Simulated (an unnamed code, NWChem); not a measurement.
# The cost of calculations on BSiH3OBrCl

BSiH3OBrCl (SMILES [SiH3]OB(Cl)Br) has 8 atoms, and is taken here as neutral and with spin multiplicity 1. A run at the CCSD(T)/def2-TZVPP level (236 basis functions) finished in 3.3 min in the unnamed code, on 4 threads of an Arm Neoverse V1.

Neighbour distances include: B–Br 1.93 Å, Si–O 1.67 Å, B–Cl 1.75 Å, B–O 1.33 Å. Single points, run with the unnamed code. Hardware for each run: 4 threads of an Arm Neoverse V1.

| Method | Basis | Energy (hartree) | Correlation energy (hartree) | HOMO–LUMO gap (eV) | Dipole (D) | Wall time | Notes |
| --- | --- | --- | --- | --- | --- | --- | --- |
| BLYP-D4 | def2-TZVPP (236 functions) | −3425.96697 | – | 5.49 | – | 2.5 s |  |
| revPBE-D4 | def2-TZVPP (236 functions) | −3425.57409 | – | 5.53 | – | 2.5 s |  |
| B97M-V | def2-TZVPP (236 functions) | −3425.29402 | – | 6.36 | – | 10 s |  |
| r²SCAN-D4 | def2-TZVPP (236 functions) | −3425.83739 | – | 6.15 | 1.69 | 6.5 s | also forces |
| CAM-B3LYP-D4 | def2-TZVPP (236 functions) | −3426.07345 | – | 10.29 | – | 4.7 s |  |
| HSE06-D4 | def2-TZVPP (236 functions) | −3425.26138 | – | 7.00 | – | 4.4 s |  |
| PBE0-D4 | def2-TZVPP (236 functions) | −3425.27676 | – | 7.78 | – | 4.0 s |  |
| PBE-QIDH | def2-TZVPP (236 functions) | −3424.78347 | – | – | – | 7.0 s | 21 frozen orbitals |
| MP2 | def2-QZVPP (433 functions) | −3423.75198 | −1.28755 | – | – | 24 s | 21 frozen orbitals |
| RPA@PBE | def2-TZVPP (236 functions) | −3423.78860 | −1.46848 | – | – | 6.0 s | 21 frozen orbitals |
| CCSD(T) | def2-TZVPP (236 functions) | −3423.38057 | −0.99220 | – | – | 3.3 min | 21 frozen orbitals |

On like hardware and at like settings, PBE-QIDH/def2-TZVPP took about 2.8 times as long as BLYP-D4/def2-TZVPP, RPA@PBE/def2-TZVPP about 2.4 times and CCSD(T)/def2-TZVPP about 79 times. No ratio to BLYP-D4/def2-TZVPP is drawn for r²SCAN-D4/def2-TZVPP or MP2/def2-QZVPP, since the runs differ in settings.

Neighbour distances include: B–Br 1.93 Å, Si–O 1.67 Å, B–Cl 1.75 Å, B–O 1.33 Å. Single points with forces, computed with NWChem 7.3.0.

| Method | Basis | Energy (hartree) | Correlation energy (hartree) | HOMO–LUMO gap (eV) | Dipole (D) | Hardware | Notes |
| --- | --- | --- | --- | --- | --- | --- | --- |
| B3LYP | 6-31G* (109 functions) | −3425.61485 | – | 7.42 | 2.11 | 1 thread, Intel Xeon 6975P-C (Granite Rapids) | Cartesian functions |
| MP2 | def2-SVP (111 functions) | −3422.41456 | −0.72437 | – | – | 1 thread, Intel Xeon Platinum 8175M (Skylake) | 21 frozen orbitals |

The CCSD(T)/def2-TZVPP run was launched with `dft run in.yaml --threads 4 --pin off --events-out ev --progress --plain --max-ram 10444MiB`.

Each time is the wall time of a single run on a host shared with other jobs, which makes it rough. The unnamed code was a development build of December 2026, and later builds may differ in speed. Unless noted, its times include a search for a lower state from other starts. Results belong to these settings; their convergence is not shown here.
